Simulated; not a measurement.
# How long does CCSD(T) take for C2H5BrOSi?

C2H5BrOSi (SMILES O=CC([SiH3])Br) has 10 atoms, and is taken here as neutral and with spin multiplicity 1. A run at the CCSD(T)/def2-TZVPP level (253 basis functions) needed 4.0 min, on 4 threads of an Arm Neoverse V2. Every run below took under five minutes.

Neighbour distances include: C–Br 1.95 Å, Si–C 1.90 Å, C–O 1.20 Å, C–C 1.50 Å. Single points, computed with an electronic-structure code. Each run used 4 threads of an Arm Neoverse V2.

| Method | Basis | Energy (hartree) | Correlation energy (hartree) | HOMO–LUMO gap (eV) | Dipole (D) | Wall time | Notes |
| --- | --- | --- | --- | --- | --- | --- | --- |
| LDA | def2-TZVPP (253 functions) | −3012.14720 | – | 3.58 | – | 1.4 s |  |
| revPBE-D4 | def2-TZVPP (253 functions) | −3017.84271 | – | 3.74 | – | 2.2 s |  |
| B97M-V | def2-TZVPP (253 functions) | −3017.58567 | – | 4.52 | – | 11 s |  |
| r²SCAN-D4 | def2-TZVPP (253 functions) | −3018.01927 | – | 4.22 | 1.63 | 5.5 s | also forces |
| HSE06-D4 | def2-TZVPP (253 functions) | −3017.54338 | – | 5.56 | – | 3.8 s |  |
| LC-ωPBE | def2-TZVPP (253 functions) | −3017.59761 | – | 11.54 | – | 3.1 s |  |
| PBE0-D4 | def2-TZVPP (253 functions) | −3017.55400 | – | 6.36 | – | 3.5 s |  |
| PBE-QIDH | def2-TZVPP (253 functions) | −3017.12977 | – | – | – | 7.0 s | 17 frozen orbitals |
| MP2 | def2-QZVPP (480 functions) | −3016.30342 | −1.32335 | – | – | 27 s | 17 frozen orbitals |
| RPA@PBE | def2-TZVPP (253 functions) | −3016.38407 | −1.53782 | – | – | 6.5 s | 17 frozen orbitals |
| CCSD(T) | def2-TZVPP (253 functions) | −3015.94865 | −1.03371 | – | – | 4.0 min | 17 frozen orbitals |

With matching settings and hardware, PBE-QIDH/def2-TZVPP took about 5.2 times as long as LDA/def2-TZVPP, RPA@PBE/def2-TZVPP about 4.8 times and CCSD(T)/def2-TZVPP about 180 times. No ratio to LDA/def2-TZVPP is drawn for r²SCAN-D4/def2-TZVPP or MP2/def2-QZVPP, since the runs differ in settings.

The CCSD(T)/def2-TZVPP run was launched with `dft run in.yaml --threads 4 --pin off --events-out ev --progress --plain --max-ram 10444MiB`.

Times are wall-clock times, each measured once on a shared host, where other jobs can slow it. The program was a development build of December 2026, and later builds may differ in speed. Unless noted, its times include a search for a lower state from other starts. The results hold for the settings shown, and need not be converged.
